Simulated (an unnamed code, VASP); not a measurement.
LuOI at 4 levels of theory: results, times and hardware

The system is a crystal of composition LuOI. A run at the HSE06 level (6 atoms, 4×4×2 k mesh) took 34 s in the unnamed code, on 4 threads of an Arm Neoverse V2.

Cell: 6 atoms, space group P4/nmm, edges of 3.843, 3.843 and 9.151 Å, angles of 90°, 22.52 Å³ per atom. Single points with forces and stress, run with the unnamed code. Settings: no spin polarisation.

Method  Basis        k mesh  Gap (eV)  Pressure (GPa)  Largest force (eV/Å)  Wall time  Hardware                    Notes
PBE     PAW, 420 eV  6×6×4   3.26      2.9             0.253                 8.5 s      2 threads, Arm Neoverse V2  also bands on a path
r²SCAN  PAW, 500 eV  6×6×4   3.69      1.2             0.014                 18 s       2 threads, Arm Neoverse V2  also bands on a path
HSE06   PAW, 420 eV  4×4×2   4.25      1.7             0.022                 34 s       4 threads, Arm Neoverse V2  also fields on a grid

No ratio to PBE is drawn for r²SCAN or HSE06, since the runs differ in hardware or settings.

Starting cell: 6 atoms, space group P4/nmm, edges of 3.858, 3.858 and 9.189 Å, angles of 90°, 22.80 Å³ per atom. Relaxations of cell and atoms, run with VASP 6.6.1. Settings: plane waves to 600 eV with PAW (I, Lu, O); an 8×8×4 k mesh; no spin polarisation.

Method         Relaxed volume (Å³/atom)  Gap (eV)  Hardware
PBEsol-D3(BJ)  20.96                     3.15      1 MPI rank, Intel Xeon
r²SCAN         23.58                     3.71      1 MPI rank, Intel Xeon 6975P-C (Granite Rapids)

The cell relaxes to 23.58 Å³ per atom with r²SCAN, against 20.96 with PBEsol-D3(BJ).

The HSE06 run was launched with:
    dft run input.yaml --threads 4 --pin off --max-ram 4608MiB --backend cpu --events-out ev --progress --plain --runs-dir out

Each time is the wall time of a single run on a shared host, where other jobs can slow it. The times of the unnamed code are those of a development build of December 2026. Gaps are read on the k mesh, which can miss the band edges. Results belong to these settings; their convergence is not shown here.
